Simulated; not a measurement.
# Timings for C2H2F2OTi: PBE-QIDH and MP2

C2H2F2OTi has 8 atoms, and is taken here with a charge of +1 and with spin multiplicity 2. A run at the MP2/x2c-TZVPPall level (247 basis functions) finished in 59 s, on 4 threads of an Arm Neoverse V2. Every run below took under five minutes.

Neighbour distances include: Ti–F 1.75 Å, Ti–O 1.76 Å, Ti–C 2.02 Å, C–C 1.21 Å. Single points, computed with an electronic-structure code. Hardware for each run: 4 threads of an Arm Neoverse V2.
- PBE-QIDH (ANO-RCC-VTZP, 237 functions; 10 frozen orbitals; unrestricted; also forces): 1.9 min; energy −1205.60787 hartree
- MP2 (x2c-TZVPPall, 247 functions; 14 frozen orbitals; restricted open-shell; density fitting): 59 s; energy −1204.74085 hartree, correlation energy −1.14832 hartree

No ratio is drawn from the two times, since the runs differ in settings.

The MP2/x2c-TZVPPall run was launched with `dft run in.yaml --threads 4 --pin off --events-out ev --progress --plain --max-ram 10444MiB`.

Each time is the wall time of a single run on a shared host, where other jobs can slow it. The program was a development build of December 2026, and later builds may differ in speed. Unless noted, its times include a search for a lower state from other starts. Results belong to these settings; their convergence is not shown here.
